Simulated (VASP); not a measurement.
# HfSnS4 at 2 levels of theory: results, times and hardware

The system is an interface cell of composition HfSnS4. A run at the HSE06 level (6 atoms, 6×6×1 k mesh) finished in 29 min in VASP, with 4 MPI ranks on an Intel Xeon Platinum 8559C (Emerald Rapids).

Cell: 6 atoms, edges of 3.641, 3.641 and 24.040 Å, angles of 90°, 90° and 120°. Single points with forces, stress and fields on a grid, run with VASP 6.6.1. Settings: plane waves to 400 eV with PAW (Hf_pv, S, Sn_d); no spin polarisation.
- PBE-D3(BJ) (12×12×1 mesh): 2.3 min with 1 MPI rank on an Intel Xeon Platinum 8375C (Ice Lake); gap 1.19 eV, largest force 0.064 eV/Å
- HSE06 (6×6×1 mesh): 29 min with 4 MPI ranks on an Intel Xeon Platinum 8559C (Emerald Rapids); gap 1.98 eV, largest force 0.530 eV/Å

No ratio is drawn from the two times, since the runs differ in hardware and settings. The time of HSE06 includes a first step with PBE, which took 22 s.

Each step of the HSE06 run was launched with `mpirun -np 4 vasp_std > vasp.out`.

Each time is the wall time of a single run on a host shared with other jobs, which makes it rough. Gaps lie between the cell's highest filled and lowest empty level on the k mesh. The results hold for the settings shown, and need not be converged.
